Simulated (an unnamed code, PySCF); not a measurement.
# The cost of calculations on C5H3F2N

C5H3F2N (SMILES Fc1ccc(F)nc1) has 11 atoms, and is taken here as neutral and with spin multiplicity 1. A run at the MP2/def2-TZVPP level (290 basis functions) needed 17 s in the unnamed code, on 2 threads of an Arm Neoverse V1.

Neighbour distances: C–F 1.33 to 1.34 Å, C–N 1.31 to 1.34 Å, C–C 1.39 to 1.40 Å, C–H 1.09 Å. Single points, run with the unnamed code. Hardware for each run: 2 threads of an Arm Neoverse V1.
- PBE0 (def2-SVPD, 190 functions; also forces): 9.6 s; energy −445.98432 hartree, HOMO–LUMO gap 6.16 eV, dipole 2.36 D
- MP2 (def2-TZVPP, 290 functions; 8 frozen orbitals): 17 s; energy −446.03567 hartree, correlation energy −1.45829 hartree
- CCSD(T) (def2-SVP, 127 functions; 8 frozen orbitals): 50 s; energy −445.28276 hartree, correlation energy −1.23058 hartree

No ratio to PBE0/def2-SVPD is drawn for MP2/def2-TZVPP or CCSD(T)/def2-SVP, since the runs differ in settings.

Another geometry was used too. Neighbour distances: C–F 1.33 Å, C–N 1.30 to 1.33 Å, C–C 1.38 to 1.39 Å, C–H 1.08 to 1.09 Å. NMR calculations, computed with PySCF 2.14.0 (with in-house routines). Settings: pcSseg-2 (330 functions); density fitting. Each run used 1 thread of an Arm Neoverse V1.
- KT3: mean C shielding 46.1 ppm, mean H shielding 24.24 ppm, HOMO–LUMO gap 4.26 eV
- B97-2: mean C shielding 40.0 ppm, mean H shielding 24.03 ppm, HOMO–LUMO gap 5.89 eV

Another geometry was used too. Neighbour distances: C–F 1.34 Å, C–N 1.31 to 1.32 Å, C–C 1.38 to 1.39 Å, C–H 1.08 Å. Single point, computed with the unnamed code. Settings: def2-SVP (127 functions); no search from other starts. r²SCAN-D4 took 1.6 s on 2 threads of an Intel Xeon 6975P-C (Granite Rapids). Result: energy −446.20642 hartree, HOMO–LUMO gap 4.56 eV.

The MP2/def2-TZVPP run was launched with `dft run input.yaml --threads 2 --pin off --max-ram 4350MiB --events-out events.jsonl --progress --plain --runs-dir runs`.

Each time is the wall time of a single run on a host shared with other jobs, which makes it rough. The unnamed code was a development build of December 2026, and later builds may differ in speed. Unless noted, its times include a search for a lower state from other starts. The results hold for the settings shown, and need not be converged.
